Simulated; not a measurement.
# Timings for CH3FIIn: BLYP, CCSD(T) and more

CH3FIIn has 7 atoms, and is taken here as neutral and with spin multiplicity 1. A run at the CCSD(T)/def2-TZVPP level (204 basis functions) needed 6.2 min, on 2 threads of an Arm Neoverse V1. Every run below took under ten minutes.

Neighbour distances include: In–I 3.31 Å, C–I 2.16 Å, In–F 1.96 Å, In–C 2.14 Å. Single points, computed with an electronic-structure code. Settings: core potential. Hardware for each run: 2 threads of an Arm Neoverse V1.

| Method | Basis | Energy (hartree) | Correlation energy (hartree) | HOMO–LUMO gap (eV) | Dipole (D) | Wall time | Notes |
| --- | --- | --- | --- | --- | --- | --- | --- |
| BLYP-D4 | def2-TZVPP (204 functions) | −627.55971 | – | 3.63 | – | 4.2 s |  |
| revPBE-D4 | def2-TZVPP (204 functions) | −627.73531 | – | 3.75 | – | 3.6 s |  |
| B97M-V | def2-TZVPP (204 functions) | −627.62744 | – | 4.11 | – | 17 s |  |
| r²SCAN-D4 | def2-TZVPP (204 functions) | −627.79866 | – | 4.17 | 3.20 | 8.5 s | also forces |
| BHLYP-D4 | def2-TZVPP (204 functions) | −627.48996 | – | 7.27 | – | 6.5 s |  |
| HSE06-D4 | def2-TZVPP (204 functions) | −627.53751 | – | 4.85 | – | 6.0 s |  |
| PBE0-D4 | def2-TZVPP (204 functions) | −627.54714 | – | 5.61 | – | 5.5 s |  |
| B2PLYP | def2-TZVPP (204 functions) | −627.20391 | – | – | – | 12 s | 10 frozen orbitals |
| MP2 | def2-QZVPP (368 functions) | −626.61674 | −1.61069 | – | – | 28 s | 10 frozen orbitals |
| RPA@PBE | def2-TZVPP (204 functions) | −626.63126 | −1.69608 | – | – | 12 s | 10 frozen orbitals |
| CCSD(T) | def2-TZVPP (204 functions) | −626.22268 | −1.22647 | – | – | 6.2 min | 10 frozen orbitals |

With matching settings and hardware, B2PLYP/def2-TZVPP took about 2.8 times as long as BLYP-D4/def2-TZVPP, RPA@PBE/def2-TZVPP about 2.8 times and CCSD(T)/def2-TZVPP about 89 times. No ratio to BLYP-D4/def2-TZVPP is drawn for r²SCAN-D4/def2-TZVPP or MP2/def2-QZVPP, since the runs differ in settings.

The CCSD(T)/def2-TZVPP run was launched with `dft run in.yaml --threads 2 --pin off --events-out ev --progress --plain --max-ram 4352MiB`.

Times are wall-clock times, each measured once on a shared host, where other jobs can slow it. The times of the program are those of a development build of December 2026. Unless noted, its times include a search for a lower state from other starts. The results hold for the settings shown, and need not be converged.
